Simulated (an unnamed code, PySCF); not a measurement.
The cost of calculations on C3H12BN

C3H12BN (SMILES C[BH2-][NH2+]CC) has 17 atoms, and is taken here as neutral and with spin multiplicity 1. A run at the CCSD(T)/def2-SVP level (130 basis functions) took 25 s in the unnamed code, on 2 threads of an Arm Neoverse V2.

Neighbour distances include: C–N 1.46 Å, B–N 1.65 Å, C–C 1.52 Å, B–C 1.62 Å. NMR calculations, run with PySCF 2.14.0 (with in-house routines). Settings: density fitting. Each run used 1 thread of an Arm Neoverse V2.

Method  Basis                      Mean C shielding (ppm)  Mean H shielding (ppm)  HOMO–LUMO gap (eV)  Notes
OPBE    pcSseg-1 (145 functions)   166.0                   30.12                   7.18                continuum solvent, dimethylsulfoxide
PBE0    def2-SVPD (196 functions)  173.8                   30.31                   7.45

Another geometry was used too. Neighbour distances include: C–N 1.47 Å, C–C 1.51 Å, B–N 1.64 Å, B–C 1.61 Å. Single points, run with the unnamed code. Each one ran with 2 threads of an Arm Neoverse V2.

Method   Basis                       Energy (hartree)  Correlation energy (hartree)  Wall time  Notes
MP2      def2-TZVPP (323 functions)  −200.69247        −0.88905                      9.6 s      5 frozen orbitals
CCSD(T)  def2-SVP (130 functions)    −200.40750        −0.82270                      25 s       5 frozen orbitals

No cost ratio is given, since the runs differ in settings.

Another geometry was used too. Neighbour distances include: C–N 1.46 Å, C–C 1.52 Å, B–N 1.66 Å, B–C 1.62 Å. Single point, computed with the unnamed code. Settings: def2-SVP (130 functions); no search from other starts. r²SCAN-D4 took 2.4 s on 2 threads of an Arm Neoverse V2. Result: energy −200.87422 hartree, HOMO–LUMO gap 6.89 eV.

The CCSD(T)/def2-SVP run was launched with:
    dft run input.yaml --threads 2 --pin off --max-ram 6090MiB --events-out events.jsonl --progress --plain --runs-dir runs

Times are wall-clock times, each measured once on a shared host, where other jobs can slow it. The unnamed code was a development build of December 2026, and later builds may differ in speed. Unless noted, its times include a search for a lower state from other starts. The results hold for the settings shown, and need not be converged.
